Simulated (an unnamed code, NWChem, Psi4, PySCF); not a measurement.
# H2Te at 18 levels of theory: results, times and hardware

H2Te (SMILES [TeH2]) has 3 atoms, and is taken here as neutral and with spin multiplicity 3, which need not be its ground state. A run at the CCSD(T)/def2-TZVPPD level (93 basis functions) took 33 s in the unnamed code, on 1 thread of an Arm Neoverse V1.

Neighbour distances: Te–H 1.66 Å. Single points, computed with the unnamed code. Settings: unrestricted.

| Method | Basis | Energy (hartree) | Correlation energy (hartree) | Wall time | Hardware | Notes |
| --- | --- | --- | --- | --- | --- | --- |
| PBE | def2-TZVPPD (93 functions) | −269.06152 | – | 12 s | 1 thread, Arm Neoverse V1 | core potential |
| revPBE | def2-TZVPPD (93 functions) | −269.12278 | – | 11 s | 1 thread, Arm Neoverse V1 | core potential |
| r²SCAN | def2-TZVPPD (93 functions) | −269.17703 | – | 25 s | 1 thread, Arm Neoverse V1 | core potential |
| HF | def2-TZVPPD (93 functions) | −268.02646 | – | 5.1 s | 1 thread, Arm Neoverse V1 | core potential |
| B3LYP | def2-TZVPPD (93 functions) | −269.16586 | – | 15 s | 1 thread, Arm Neoverse V1 | core potential |
| PBE0 | def2-TZVPPD (93 functions) | −269.08089 | – | 9.9 s | 1 thread, Arm Neoverse V1 | core potential |
| ωB97M-V | def2-TZVPPD (93 functions) | −269.02935 | – | 80 s | 1 thread, Arm Neoverse V1 | core potential |
| PBE-QIDH | def2-TZVPPD (93 functions) | −268.91357 | – | 17 s | 1 thread, Arm Neoverse V1 | 4 frozen orbitals; core potential |
| MP2 | def2-TZVPPD (93 functions) | −268.48492 | −0.45846 | 5.4 s | 1 thread, Arm Neoverse V1 | 4 frozen orbitals; core potential |
| RPA@PBE | def2-TZVPPD (93 functions) | −268.64308 | −0.63347 | 19 s | 1 thread, Arm Neoverse V1 | 4 frozen orbitals; core potential |
| CCSD(T) | def2-TZVPPD (93 functions) | −268.48798 | −0.46152 | 33 s | 1 thread, Arm Neoverse V1 | 4 frozen orbitals; core potential |
| CCSDT | STO-3G (29 functions) | −6548.08077 | −0.03385 | 0.52 s | 1 thread, Arm Neoverse V2 | 18 frozen orbitals |
| CCSDT(Q) | STO-3G (29 functions) | −6548.08077 | −0.03385 | 0.68 s | 1 thread, Arm Neoverse V2 | 18 frozen orbitals |
| CCSDTQ | STO-3G (29 functions) | −6548.08077 | −0.03385 | 42 s | 1 thread, Arm Neoverse V2 | 18 frozen orbitals |
| full CI | STO-3G (29 functions) | −6548.08077 | – | 0.48 s | 1 thread, Arm Neoverse V2 | 18 frozen orbitals |

No ratio to PBE/def2-TZVPPD is drawn for the higher levels, because of different hardware or settings or searches for a lower state. MP2/def2-TZVPPD gives 99 % of the correlation energy of CCSD(T)/def2-TZVPPD.

The geometry is the same as above. Single points, computed with Psi4 1.11. Settings: def2-TZVPPD (93 functions); unrestricted; core potential.

| Method | Energy (hartree) | Correlation energy (hartree) | Dipole (D) | Hardware | Notes |
| --- | --- | --- | --- | --- | --- |
| PBE | −269.06152 | – | 0.15 | 1 thread, Intel Xeon 6975P-C (Granite Rapids) | also forces |
| r²SCAN | −269.17729 | – | 0.17 | 1 thread, Intel Xeon 6975P-C (Granite Rapids) | also forces |
| HF | −268.02646 | – | 0.29 | 1 thread, Intel Xeon Platinum 8375C (Ice Lake) |  |
| PBE0 | −269.08089 | – | 0.18 | 1 thread, Intel Xeon 6975P-C (Granite Rapids) | also forces |
| B2PLYP | −268.88864 | – | – | 1 thread, Intel Xeon Platinum 8375C (Ice Lake) | 4 frozen orbitals; density fitting for correlation |
| MP2 | −268.48492 | −0.45846 | – | 1 thread, Intel Xeon Platinum 8375C (Ice Lake) | 4 frozen orbitals |
| MP3 | −268.47005 | −0.44359 | – | 1 thread, AMD EPYC 7R43 (Zen 3) | 4 frozen orbitals |
| CCSD | −268.47890 | −0.45245 | – | 1 thread, Intel Xeon Platinum 8375C (Ice Lake) | 4 frozen orbitals |

MP2 gives 101 % of the correlation energy of CCSD.

The geometry is the same as above. Single points, computed with PySCF 2.14.0. Settings: def2-TZVPPD (93 functions); unrestricted; core potential. Each run used 1 thread of an Arm Neoverse V1.

| Method | Energy (hartree) | Correlation energy (hartree) | Dipole (D) | Notes |
| --- | --- | --- | --- | --- |
| PBE | −269.06152 | – | 0.15 |  |
| r²SCAN | −269.17702 | – | 0.17 |  |
| PBE0 | −269.08089 | – | 0.18 |  |
| B2PLYP | −268.88864 | – | – | 4 frozen orbitals |
| CCSD(T) | −268.48798 | −0.46152 | – | 4 frozen orbitals |

The geometry is the same as above. Single points, computed with NWChem 7.3.0. Settings: def2-TZVPPD (93 functions); unrestricted; core potential.

| Method | Energy (hartree) | Correlation energy (hartree) | Dipole (D) | Hardware | Notes |
| --- | --- | --- | --- | --- | --- |
| PBE | −269.06151 | – | – | 1 thread, Intel Xeon Platinum 8375C (Ice Lake) |  |
| r²SCAN | −269.17703 | – | 0.17 | 1 thread, Intel Xeon Platinum 8375C (Ice Lake) |  |
| HF | −268.02646 | – | – | 1 thread, Intel Xeon 6975P-C (Granite Rapids) |  |
| B3LYP | −269.16586 | – | 0.10 | 1 thread, Intel Xeon Platinum 8375C (Ice Lake) |  |
| B2PLYP | −268.88864 | – | – | 1 thread, Intel Xeon Platinum 8375C (Ice Lake) | 4 frozen orbitals |
| MP2 | −268.48492 | −0.45846 | – | 1 thread, Intel Xeon 6975P-C (Granite Rapids) | 4 frozen orbitals |

The CCSD(T)/def2-TZVPPD (unnamed code) run was launched with `dft run in.yaml --threads 1 --pin off --max-ram 3480MiB --events-out events.jsonl --progress --plain --runs-dir runs`.

Times are wall-clock times, each measured once on a shared host, where other jobs can slow it. The unnamed code was a development build of December 2026, and later builds may differ in speed. Unless noted, its times include a search for a lower state from other starts. Results belong to these settings; their convergence is not shown here.
